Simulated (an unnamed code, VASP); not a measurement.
# KLaSe2 at 2 levels of theory: results, times and hardware

The system is a crystal of composition KLaSe2. A relaxation of cell and atoms at the r²SCAN+rVV10 level (8 atoms, 6×6×2 k mesh) needed 2.0 h in VASP, with 1 MPI rank on an Intel Xeon (Emerald Rapids).

Starting cell: 8 atoms, space group P4/nmm, edges of 4.389, 4.389 and 12.907 Å, angles of 90°, 31.08 Å³ per atom. Relaxation of cell and atoms, run with VASP 6.6.1. Settings: plane waves to 600 eV with PAW (K_sv, La, Se); a 6×6×2 k mesh; no spin polarisation. r²SCAN+rVV10 took 2.0 h with 1 MPI rank on an Intel Xeon (Emerald Rapids). Result: relaxed volume 31.74 Å³/atom, gap 0.51 eV.

The time of r²SCAN+rVV10 includes a first step with PBE, which took 3.1 min.

Starting cell: 8 atoms, space group P4/nmm, edges of 4.701, 4.701 and 13.298 Å, angles of 90°, 36.74 Å³ per atom. Relaxation of cell and atoms, computed with the unnamed code. Settings: plane waves to 420 eV with PAW; a 4×4×2 k mesh; no spin polarisation; PBEsol. Result: relaxed volume 31.08 Å³/atom, gap 0.14 eV.

Each step of the r²SCAN+rVV10 run was launched with `mpirun -np 1 vasp_std > vasp.out`.

Times are wall-clock times, each measured once on a shared host, where other jobs can slow it. The unnamed code was a development build of December 2026. Gaps are read on the k mesh, which can miss the band edges. Results belong to these settings; their convergence is not shown here.
